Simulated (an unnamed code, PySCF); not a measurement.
# The cost of calculations on C4H6O3

C4H6O3 (SMILES CC1COC(=O)O1) has 13 atoms, and is taken here as neutral and with spin multiplicity 1. A run at the CCSD(T)/def2-TZVPP level (301 basis functions) needed 11 s in the unnamed code, on one NVIDIA H100 GPU and 2 threads of an AMD EPYC 7R13 (Zen 3).

Neighbour distances: C–O 1.18 to 1.43 Å, C–C 1.50 to 1.52 Å, C–H 1.09 to 1.10 Å. Single points, run with the unnamed code. Each one ran with one NVIDIA H100 GPU and 2 threads of an AMD EPYC 7R13 (Zen 3).

| Method | Basis | Energy (hartree) | Correlation energy (hartree) | HOMO–LUMO gap (eV) | Dipole (D) | Wall time | Notes |
| --- | --- | --- | --- | --- | --- | --- | --- |
| LDA | def2-TZVPP (301 functions) | −378.85370 | – | 6.62 | – | 7.0 s |  |
| BLYP-D4 | def2-TZVPP (301 functions) | −381.79762 | – | 6.66 | – | 3.7 s |  |
| B97M-V | def2-TZVPP (301 functions) | −381.81991 | – | 7.51 | – | 7.5 s |  |
| r²SCAN-D4 | def2-TZVPP (301 functions) | −381.68613 | – | 7.39 | 5.52 | 6.0 s | also forces |
| BHLYP-D4 | def2-TZVPP (301 functions) | −381.68281 | – | 11.55 | – | 6.5 s |  |
| HSE06-D4 | def2-TZVPP (301 functions) | −381.44893 | – | 8.59 | – | 8.5 s |  |
| PBE0-D4 | def2-TZVPP (301 functions) | −381.46821 | – | 9.36 | – | 6.5 s |  |
| PBE-QIDH | def2-TZVPP (301 functions) | −381.40298 | – | – | – | 9.0 s | 7 frozen orbitals |
| MP2 | def2-QZVPP (579 functions) | −381.18819 | −1.43952 | – | – | 10 s | 7 frozen orbitals |
| RPA@PBE | def2-TZVPP (301 functions) | −381.74677 | −2.09841 | – | – | 6.5 s | 7 frozen orbitals |
| CCSD(T) | def2-TZVPP (301 functions) | −381.15796 | −1.42628 | – | – | 11 s | 7 frozen orbitals |

No ratio to LDA/def2-TZVPP is drawn for the higher levels, because of different settings or a GPU on a shared host. A busy host probably lengthened several of these runs.

Another geometry was used too. Neighbour distances: C–O 1.18 to 1.42 Å, C–C 1.52 to 1.55 Å, C–H 1.09 to 1.10 Å. NMR calculations, run with PySCF 2.14.0 (with in-house routines). Settings: pcSseg-1 (149 functions); density fitting. Hardware for each run: 1 thread of an Intel Xeon at 2.3 GHz.

| Method | Mean C shielding (ppm) | Mean H shielding (ppm) | HOMO–LUMO gap (eV) |
| --- | --- | --- | --- |
| PBE | 99.4 | 28.73 | 6.80 |
| B3LYP | 98.2 | 28.93 | 8.81 |

The CCSD(T)/def2-TZVPP run was launched with `dft run in.yaml --threads 2 --pin off --events-out ev --progress --plain --max-ram 32768MiB --backend cuda --devices 0, --max-vram 18GiB`.

Times are wall-clock times, each measured once on a shared host, where other jobs can slow it. Other jobs may have used the GPU too. The times of the unnamed code are those of a development build of December 2026. Unless noted, its times include a search for a lower state from other starts. Results belong to these settings; their convergence is not shown here.
